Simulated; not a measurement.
# C2H2NiO2 at 3 levels of theory: results, times and hardware

C2H2NiO2 has 7 atoms, and is taken here with a charge of −1 and with spin multiplicity 2. A run at the PBE0-D4/def2-TZVPD level (220 basis functions) needed 18 s, on 2 threads of an Intel Xeon Platinum 8375C (Ice Lake), building on an earlier run. Every run below took under a minute.

Neighbour distances: Ni–C 1.75 Å, C–O 1.15 Å, Ni–H 1.51 Å. Single points, computed with an electronic-structure code. Settings: def2-TZVPD (220 functions); unrestricted; no search from other starts; started from an earlier run. Hardware for each run: 2 threads of an Intel Xeon Platinum 8375C (Ice Lake).

| Method | Energy (hartree) | Wall time |
| --- | --- | --- |
| PBE-D4 | −1735.88998 | 9.5 s |
| r²SCAN-D4 | −1736.22948 | 15 s |
| PBE0-D4 | −1735.82791 | 18 s |

No ratio to PBE-D4 is drawn for r²SCAN-D4 or PBE0-D4, because of a start from an earlier run. The highest filled level lies above zero in at least one run, where the extra charge is then held only by the finite basis.

The PBE0-D4 run was launched with `dft run in.yaml --threads 2 --pin off --events-out ev --progress --plain --max-ram 4352MiB`.

Times are wall-clock times, each measured once on a shared host, where other jobs can slow it. The times of the program are those of a development build of December 2026. The results hold for the settings shown, and need not be converged.
